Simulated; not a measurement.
# What PBE and r²SCAN cost for CsHg3

The system is a crystal of composition CsHg3. A relaxation of cell and atoms at the r²SCAN level (4 atoms, 10×10×10 k mesh) needed 72 s, on 1 thread of an Intel Xeon 6975P-C (Granite Rapids). Every run below took under five minutes.

Starting cell: 4 atoms, space group Fm-3m, edges of 6.084 Å, angles of 60°, 39.80 Å³ per atom. Relaxations of cell and atoms, computed with an electronic-structure code. Settings: a 10×10×10 k mesh; no spin polarisation.

| Method | Basis | Relaxed volume (Å³/atom) | Gap (eV) | Wall time | Hardware | Notes |
| --- | --- | --- | --- | --- | --- | --- |
| PBE | PAW, 420 eV | 39.87 | none | 44 s | 1 thread, Arm Neoverse V2 | also fields on a grid |
| r²SCAN | PAW, 500 eV | 36.63 | none | 72 s | 1 thread, Intel Xeon 6975P-C (Granite Rapids) |  |

No ratio is drawn from the two times, since the runs differ in hardware and settings.

The r²SCAN run was launched with `dft run input.yaml --threads 1 --pin off --max-ram 3072MiB --backend cpu --events-out ev --progress --plain --runs-dir out`.

Times are wall-clock times, each measured once on a shared host, where other jobs can slow it. The times of the program are those of a development build of December 2026. Results belong to these settings; their convergence is not shown here.
